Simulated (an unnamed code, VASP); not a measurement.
# In5GaAsP5: results and run times by method

The system is an interface cell of composition In5GaAsP5. A run at the HSE06 level (12 atoms, 4×4×1 k mesh) finished in 12 s in the unnamed code, on one NVIDIA GB300 GPU and 8 threads of an Arm Neoverse V2.

Cell: 12 atoms, edges of 4.002, 4.002 and 18.101 Å, angles of 90°. Single points with forces, populations and analysis of states, computed with the unnamed code. Settings: a 4×4×1 k mesh; no spin polarisation. Each run used one NVIDIA GB300 GPU and 8 threads of an Arm Neoverse V2.
- r²SCAN (plane waves to 500 eV with PAW): 2.2 s; gap 1.01 eV, largest force 0.052 eV/Å
- HSE06 (plane waves to 420 eV with PAW): 12 s; gap 1.38 eV, largest force 0.028 eV/Å

No cost ratio is given, since the runs differ in settings.

The cell is the same as above. Single points with forces and stress, run with VASP 6.6.1. Settings: no spin polarisation.
- PBEsol (plane waves to 400 eV with PAW (As, Ga_d, In_d, P); 6×6×1 mesh): gap 0.48 eV, largest force 0.017 eV/Å
- r²SCAN (plane waves to 440 eV with PAW (As, Ga_d, In_d, P); 4×4×1 mesh; also fields on a grid): gap 1.01 eV, largest force 0.044 eV/Å

Each step of the r²SCAN (VASP) run was launched with `mpirun -np 1 vasp_std > vasp.out`.

Times are wall-clock times, each measured once on a shared host, where other jobs can slow it. Other jobs may have used the GPU too. The times of the unnamed code are those of a development build of December 2026. Gaps lie between the cell's highest filled and lowest empty level on the k mesh. Results belong to these settings; their convergence is not shown here.
